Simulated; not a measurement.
# How long does CCSD(T) take for CH7B2N?

CH7B2N (SMILES B[NH2+]B[CH2]) has 11 atoms, and is taken here with a charge of +1 and with spin multiplicity 2. A run at the CCSD(T)/def2-SVP level (91 basis functions) finished in 20 s, on 2 threads of an Intel Xeon Platinum 8259CL (Cascade Lake).

Neighbour distances include: B–N 1.52 to 1.56 Å, B–C 1.51 Å, N–H 1.03 Å, C–H 1.10 Å. Single points, run with an electronic-structure code. Settings: unrestricted. Each one ran with 2 threads of an Intel Xeon Platinum 8259CL (Cascade Lake).
- PBE0 (def2-TZVPD, 211 functions; also forces): 13 s; energy −146.32833 hartree
- MP2 (def2-TZVPP, 222 functions; 4 frozen orbitals): 9.6 s; energy −146.11422 hartree, correlation energy −0.54035 hartree
- CCSD(T) (def2-SVP, 91 functions; 4 frozen orbitals): 20 s; energy −145.92004 hartree, correlation energy −0.50888 hartree

No ratio to PBE0/def2-TZVPD is drawn for MP2/def2-TZVPP or CCSD(T)/def2-SVP, since the runs differ in settings.

Another geometry was used too. Neighbour distances include: B–N 1.49 to 1.55 Å, B–C 1.49 Å, N–H 1.02 Å, C–H 1.08 Å. Single point, computed with an electronic-structure code. Settings: def2-SVP (91 functions); unrestricted; no search from other starts. r²SCAN-D4 took 2.7 s on 2 threads of an Intel Xeon Platinum 8259CL (Cascade Lake). Result: energy −146.25909 hartree.

The CCSD(T)/def2-SVP run was launched with `dft run input.yaml --threads 2 --pin off --max-ram 4350MiB --events-out events.jsonl --progress --plain --runs-dir runs`.

Times are wall-clock times, each measured once on a shared host, where other jobs can slow it. The program was a development build of December 2026, and later builds may differ in speed. Unless noted, its times include a search for a lower state from other starts. The results hold for the settings shown, and need not be converged.
